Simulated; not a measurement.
# Timings for C3H11GaO: BLYP, CCSD(T) and more

C3H11GaO (SMILES C[OH+][GaH-]([CH3])[CH3]) has 16 atoms, and is taken here as neutral and with spin multiplicity 1. A run at the CCSD(T)/def2-SVP level (143 basis functions) took 29 s, on 4 threads of an Arm Neoverse V2. Every run below took under a minute.

Neighbour distances include: Ga–O 2.19 Å, Ga–C 1.98 to 1.99 Å, C–O 1.43 Å, Ga–H 1.59 Å. Single points, computed with an electronic-structure code. Each run used 4 threads of an Arm Neoverse V2.

| Method | Basis | Energy (hartree) | Correlation energy (hartree) | HOMO–LUMO gap (eV) | Dipole (D) | Wall time | Notes |
| --- | --- | --- | --- | --- | --- | --- | --- |
| BLYP-D4 | def2-TZVPP (326 functions) | −2121.08784 | – | 4.83 | – | 4.2 s |  |
| revPBE-D4 | def2-TZVPP (326 functions) | −2120.91761 | – | 5.02 | – | 4.0 s |  |
| B97M-V | def2-TZVPP (326 functions) | −2120.70509 | – | 5.52 | – | 18 s |  |
| r²SCAN-D4 | def2-TZVPP (326 functions) | −2120.97037 | – | 5.80 | 3.83 | 9.0 s | also forces |
| BHLYP-D4 | def2-TZVPP (326 functions) | −2120.96214 | – | 8.91 | – | 7.0 s |  |
| HSE06-D4 | def2-TZVPP (326 functions) | −2120.60094 | – | 6.33 | – | 7.5 s |  |
| PBE0-D4 | def2-TZVPP (326 functions) | −2120.61397 | – | 7.10 | – | 6.5 s |  |
| PBE-QIDH | def2-TZVPP (326 functions) | −2120.24761 | – | – | – | 11 s | 13 frozen orbitals |
| MP2 | def2-TZVPP (326 functions) | −2119.22928 | −1.03664 | – | – | 8.0 s | 13 frozen orbitals |
| RPA@PBE | def2-TZVPP (326 functions) | −2119.82875 | −1.70590 | – | – | 12 s | 13 frozen orbitals |
| CCSD(T) | def2-SVP (143 functions) | −2118.65946 | −0.93966 | – | – | 29 s | 13 frozen orbitals |

On like hardware and at like settings, PBE-QIDH/def2-TZVPP took about 2.6 times as long as BLYP-D4/def2-TZVPP, MP2/def2-TZVPP about 1.9 times and RPA@PBE/def2-TZVPP about 2.8 times. No ratio to BLYP-D4/def2-TZVPP is drawn for r²SCAN-D4/def2-TZVPP or CCSD(T)/def2-SVP, since the runs differ in settings.

The CCSD(T)/def2-SVP run was launched with `dft run in.yaml --threads 4 --pin off --events-out ev --progress --plain --max-ram 11315MiB`.

Each time is the wall time of a single run on a shared host, where other jobs can slow it. The times of the program are those of a development build of December 2026. Unless noted, its times include a search for a lower state from other starts. The results hold for the settings shown, and need not be converged.
